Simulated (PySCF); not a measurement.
# Timings for C8H7N: B97-D, PBE0 and more

C8H7N (SMILES C#CC(C#N)=CC=CC) has 16 atoms, and is taken here as neutral and with spin multiplicity 1. An NMR calculation at the PBE0/pcSseg-1 level (188 basis functions) took 28 s in PySCF, on 1 thread of an AMD EPYC 7B13 (Zen 3). Every run below took under a minute.

Neighbour distances: C–N 1.15 Å, C–C 1.20 to 1.48 Å, C–H 1.05 to 1.09 Å. NMR calculations, run with PySCF 2.14.0 (with in-house routines). Settings: density fitting. Hardware for each run: 1 thread of an AMD EPYC 7B13 (Zen 3).
- B97-D (cc-pVDZ, 161 functions; continuum solvent, methanol; also field gradients and a triplet excitation): 22 s; mean C shielding 95.5 ppm, mean H shielding 27.47 ppm, HOMO–LUMO gap 2.86 eV
- BP86 (pcSseg-1, 188 functions): 35 s; mean C shielding 74.8 ppm, mean H shielding 27.40 ppm, HOMO–LUMO gap 2.83 eV
- PBE0 (pcSseg-1, 188 functions; also field gradients and a triplet excitation): 28 s; mean C shielding 78.4 ppm, mean H shielding 27.38 ppm, HOMO–LUMO gap 4.51 eV

No ratio to B97-D/cc-pVDZ is drawn for PBE0/pcSseg-1, since the runs differ in settings.

Times are wall-clock times, each measured once on a shared host, where other jobs can slow it. The results hold for the settings shown, and need not be converged.
